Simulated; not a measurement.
C2H3OS: results and run times by method

C2H3OS (SMILES C=[C+]OS) has 7 atoms, and is taken here with a charge of +1 and with spin multiplicity 1. A run at the CCSD(T)/def2-TZVPP level (177 basis functions) finished in 35 s, on 2 threads of a virtual AMD Turin. Every run below took under a minute.

Neighbour distances include: S–O 1.77 Å, C–O 1.20 Å, C–C 1.28 Å, S–H 1.35 Å. Single points, run with an electronic-structure code. Settings: def2-TZVPP (177 functions). Hardware for each run: 2 threads of a virtual AMD Turin.

Method     Energy (hartree)  Correlation energy (hartree)  HOMO–LUMO gap (eV)  Wall time  Notes
PBE-D4     −550.76604        –                             –                   1.7 s
r²SCAN-D4  −550.99334        –                             –                   2.2 s
B3LYP-D4   −551.13235        –                             –                   2.0 s
PBE0-D4    −550.79064        –                             5.11                1.6 s
ωB97M-V    −551.02831        –                             –                   4.2 s
CCSD(T)    −550.32768        −0.75689                      –                   35 s       8 frozen orbitals

At the same numerical settings on the same kind of machine, r²SCAN-D4 took about 1.3 times as long as PBE-D4, ωB97M-V about 2.4 times and CCSD(T) about 20 times.

The CCSD(T) run was launched with:
    dft run in.yaml --threads 2 --pin off --events-out ev --progress --plain --max-ram 4352MiB

Each time is the wall time of a single run on a host shared with other jobs, which makes it rough. The program was a development build of December 2026, and later builds may differ in speed. Unless noted, its times include a search for a lower state from other starts. The results hold for the settings shown, and need not be converged.
